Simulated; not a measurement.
# What PBE and r²SCAN cost for CaPd2P2

The system is a crystal of composition CaPd2P2. A run at the r²SCAN level (5 atoms, 10×10×10 k mesh) took 43 s, on 2 threads of an Arm Neoverse V2. Every run below took under a minute.

Cell: 5 atoms, space group I4/mmm, edges of 5.658 Å, angles of 136.9°, 136.9° and 62.6°, 16.70 Å³ per atom. Single points with forces, stress and populations, run with an electronic-structure code. Settings: no spin polarisation.

| Method | Basis | k mesh | Gap (eV) | Pressure (GPa) | Largest force (eV/Å) | Wall time | Hardware | Notes |
| --- | --- | --- | --- | --- | --- | --- | --- | --- |
| PBE | PAW, 420 eV | 12×12×12 | none | 1.9 | 0.144 | 23 s | 1 thread, Intel Xeon Platinum 8488C (Sapphire Rapids) |  |
| r²SCAN | PAW, 500 eV | 10×10×10 | none | −0.2 | 0.039 | 43 s | 2 threads, Arm Neoverse V2 | also bands on a path, DOS, Bader charges, fields on a grid and field gradients |

No ratio is drawn from the two times, since the runs differ in hardware and settings.

The r²SCAN run was launched with `dft run input.yaml --threads 2 --pin off --max-ram 6144MiB --backend cpu --events-out ev --progress --plain --runs-dir out`.

Each time is the wall time of a single run on a shared host, where other jobs can slow it. The program was a development build of December 2026, and later builds may differ in speed. The results hold for the settings shown, and need not be converged.
